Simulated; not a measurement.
# CH5FGaNO at 12 levels of theory: results, times and hardware

CH5FGaNO (SMILES C[O][Ga]([NH2])[F]) has 10 atoms, and is taken here as neutral and with spin multiplicity 1. A run at the CCSD(T)/def2-TZVPP level (242 basis functions) needed 3.2 min, on 4 threads of an Arm Neoverse V2. Every run below took under five minutes.

Neighbour distances include: Ga–F 1.74 Å, Ga–O 1.77 Å, Ga–N 1.80 Å, C–O 1.41 Å. Single points, run with an electronic-structure code. Each run used 4 threads of an Arm Neoverse V2.

| Method | Basis | Energy (hartree) | Correlation energy (hartree) | HOMO–LUMO gap (eV) | Dipole (D) | Wall time | Notes |
| --- | --- | --- | --- | --- | --- | --- | --- |
| LDA | def2-TZVPP (242 functions) | −2190.95800 | – | 4.57 | – | 1.1 s |  |
| revPBE-D4 | def2-TZVPP (242 functions) | −2195.77333 | – | 4.72 | – | 1.6 s |  |
| B97M-V | def2-TZVPP (242 functions) | −2195.54629 | – | 5.15 | – | 8.0 s |  |
| r²SCAN-D4 | def2-TZVPP (242 functions) | −2195.84734 | – | 5.34 | 3.59 | 4.1 s | also forces |
| HSE06-D4 | def2-TZVPP (242 functions) | −2195.43700 | – | 6.33 | – | 3.0 s |  |
| PBE0-D4 | def2-TZVPP (242 functions) | −2195.45028 | – | 7.11 | – | 2.5 s |  |
| r²SCAN0-D4 | def2-TZVPP (242 functions) | −2195.78388 | – | 7.57 | – | 4.2 s |  |
| PBE-QIDH | def2-TZVPP (242 functions) | −2195.07938 | – | – | – | 4.7 s | 13 frozen orbitals |
| MP2 | def2-QZVPP (467 functions) | −2194.45684 | −1.41951 | – | – | 19 s | 13 frozen orbitals |
| RPA@PBE | def2-TZVPP (242 functions) | −2194.60250 | −1.69895 | – | – | 5.0 s | 13 frozen orbitals |
| CCSD(T) | def2-TZVPP (242 functions) | −2194.13822 | −1.15511 | – | – | 3.2 min | 13 frozen orbitals |

At the same numerical settings on the same kind of machine, PBE-QIDH/def2-TZVPP took about 4.4 times as long as LDA/def2-TZVPP, RPA@PBE/def2-TZVPP about 4.7 times and CCSD(T)/def2-TZVPP about 180 times. No ratio to LDA/def2-TZVPP is drawn for r²SCAN-D4/def2-TZVPP or MP2/def2-QZVPP, since the runs differ in settings.

Another geometry was used too. Neighbour distances include: Ga–F 1.75 Å, Ga–O 1.76 Å, Ga–N 1.80 Å, C–O 1.41 Å. Single points, run with an electronic-structure code.

| Method | Basis | Energy (hartree) | Correlation energy (hartree) | HOMO–LUMO gap (eV) | Dipole (D) | Wall time | Hardware | Notes |
| --- | --- | --- | --- | --- | --- | --- | --- | --- |
| PBE-D4 | def2-TZVPP (242 functions) | −2195.40709 | – | 4.61 | 1.68 | 3.5 s | 2 threads, AMD EPYC 7R13 (Zen 3) | also forces |
| MP2 | def2-QZVPP (467 functions) | −2194.45911 | −1.41970 | – | – | 7.5 s | 1 × NVIDIA H100 + 2 threads, AMD EPYC 7R13 (Zen 3) | 13 frozen orbitals |
| CCSD(T) | def2-TZVPP (242 functions) | −2194.14049 | −1.15519 | – | – | 9.0 s | 1 × NVIDIA H100 + 2 threads, AMD EPYC 7R13 (Zen 3) | 13 frozen orbitals |

No ratio to PBE-D4/def2-TZVPP is drawn for MP2/def2-QZVPP or CCSD(T)/def2-TZVPP, since the runs differ in hardware and settings.

Neighbour distances at the start include: Ga–F 1.76 Å, Ga–O 1.76 Å, Ga–N 1.84 Å, C–O 1.42 Å. Geometry optimisation, computed with an electronic-structure code. Settings: def2-TZVP (202 functions). PBE0-D4 took 27 s on one NVIDIA H100 GPU and 2 threads of an AMD EPYC 7R13 (Zen 3). Result: energy −2195.44966 hartree, dipole 1.70 D.

The CCSD(T)/def2-TZVPP (CPU) run was launched with `dft run in.yaml --threads 4 --pin off --events-out ev --progress --plain --max-ram 10444MiB`.

Times are wall-clock times, each measured once on a host shared with other jobs, which makes it rough. Other jobs may have used the GPU too. The times of the program are those of a development build of December 2026. Unless noted, its times include a search for a lower state from other starts. Results belong to these settings; their convergence is not shown here.
